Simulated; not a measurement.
How long does r²SCAN take for CH2CaMgSi?

CH2CaMgSi has 6 atoms, and is taken here as neutral and with spin multiplicity 1. A run at the r²SCAN-D4/def2-SVP level (84 basis functions) needed 4.8 s, on 1 thread of an Intel Xeon Platinum 8375C (Ice Lake).

Neighbour distances include: Ca–Mg 2.74 Å, Mg–Si 2.66 Å, Si–C 1.73 Å, Mg–C 2.12 Å. No bond of normal length joins CHCaMgSi and H, which come within 2.72 Å. Single points, computed with an electronic-structure code. Each run used 1 thread of an Intel Xeon Platinum 8375C (Ice Lake).

Method     Basis                    Energy (hartree)  Wall time  Notes
r²SCAN-D4  def2-SVP (84 functions)  −1205.91039       4.8 s      no search from other starts
HF         STO-3G (38 functions)    −1190.97568       0.69 s

No cost ratio is given, since the runs differ in settings.

The r²SCAN-D4/def2-SVP run was launched with:
    dft run input.yaml --threads 1 --pin off --max-ram 2610MiB --events-out events.jsonl --progress --plain --runs-dir runs

Each time is the wall time of a single run on a shared host, where other jobs can slow it. The times of the program are those of a development build of December 2026. Unless noted, its times include a search for a lower state from other starts. The results hold for the settings shown, and need not be converged.
